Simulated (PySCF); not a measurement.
# What BP86 and PBE0 cost for CH6GeNOSi

CH6GeNOSi (SMILES [O-][C]([GeH3])=N[SiH3]) has 11 atoms, and is taken here with a charge of −1 and with spin multiplicity 1. A run at the PBE0-D3(BJ)/ma-def2-TZVP level (234 basis functions) needed 17 s in PySCF, on 1 thread of an Intel Xeon Platinum 8488C (Sapphire Rapids). Every run below took under a minute.

Neighbour distances include: Ge–C 2.19 Å, Si–N 1.68 Å, C–O 1.21 Å, C–N 1.26 Å. Single points, computed with PySCF 2.14.0 (with in-house routines). Settings: ma-def2-TZVP (234 functions); density fitting. Each run used 1 thread of an Intel Xeon Platinum 8488C (Sapphire Rapids).

| Method | Energy (hartree) | HOMO–LUMO gap (eV) | Wall time |
| --- | --- | --- | --- |
| BP86-D3(BJ) | −2538.63590 | 3.44 | 32 s |
| PBE0-D3(BJ) | −2537.73893 | 4.63 | 17 s |

With matching settings and hardware, PBE0-D3(BJ) took about 0.52 times as long as BP86-D3(BJ). A ratio under one can come from fewer iterations or a quieter host.

Times are wall-clock times, each measured once on a shared host, where other jobs can slow it. The results hold for the settings shown, and need not be converged.
